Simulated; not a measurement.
# How long does CCSDT(Q) take for CHAlCl?

CHAlCl has 4 atoms, and is taken here with a charge of +1 and with spin multiplicity 3, which need not be its ground state. A run at the CCSDT(Q)/cc-pVDZ level (55 basis functions) needed 72 s, on 1 thread of an Arm Neoverse V1.

Neighbour distances: C–Cl 1.73 Å, Al–C 1.98 Å, C–H 1.09 Å. Single points, computed with an electronic-structure code. Each one ran with 1 thread of an Arm Neoverse V1.

| Method | Basis | Energy (hartree) | Correlation energy (hartree) | Wall time | Notes |
| --- | --- | --- | --- | --- | --- |
| PBE | cc-pVDZ (55 functions) | −740.58522 | – | 2.7 s | unrestricted |
| r²SCAN | cc-pVDZ (55 functions) | −740.87829 | – | 4.1 s | unrestricted |
| HF | cc-pVDZ (55 functions) | −739.53690 | – | 0.66 s | unrestricted |
| B3LYP | cc-pVDZ (55 functions) | −740.99080 | – | 2.5 s | unrestricted |
| PBE0 | cc-pVDZ (55 functions) | −740.64522 | – | 2.7 s | unrestricted |
| ωB97M-V | cc-pVDZ (55 functions) | −740.90217 | – | 12 s | unrestricted |
| B2PLYP | cc-pVDZ (55 functions) | −740.65091 | – | 3.5 s | 11 frozen orbitals; unrestricted |
| MP2 | 6-31G (37 functions) | −739.57368 | −0.12843 | 0.30 s | 11 frozen orbitals; unrestricted; no search from other starts |
| RPA@PBE | cc-pVDZ (55 functions) | −739.99322 | −0.49053 | 3.5 s | 11 frozen orbitals; unrestricted |
| SC-NEVPT2(10,10) | cc-pVDZ (55 functions) | −739.81068 | – | 19 s | frozen core; restricted open-shell |
| BCCD | cc-pVDZ (55 functions) | −739.83918 | −0.30227 | 4.7 s | 11 frozen orbitals; unrestricted |
| CCSD(T) | cc-pVDZ (55 functions) | −739.85053 | −0.31362 | 4.5 s | 11 frozen orbitals; unrestricted |
| CCSDT(Q) | cc-pVDZ (55 functions) | −739.85291 | −0.31600 | 72 s | 11 frozen orbitals; unrestricted |

No ratio to PBE/cc-pVDZ is drawn for the higher levels, because of different settings or searches for a lower state. CCSDT(Q)/cc-pVDZ lies 2.38 millihartree below CCSD(T)/cc-pVDZ.

The CCSDT(Q)/cc-pVDZ run was launched with `dft run in.yaml --threads 1 --pin off --events-out ev --progress --plain --max-ram 2393MiB`.

Each time is the wall time of a single run on a shared host, where other jobs can slow it. The times of the program are those of a development build of December 2026. Unless noted, its times include a search for a lower state from other starts. Results belong to these settings; their convergence is not shown here.
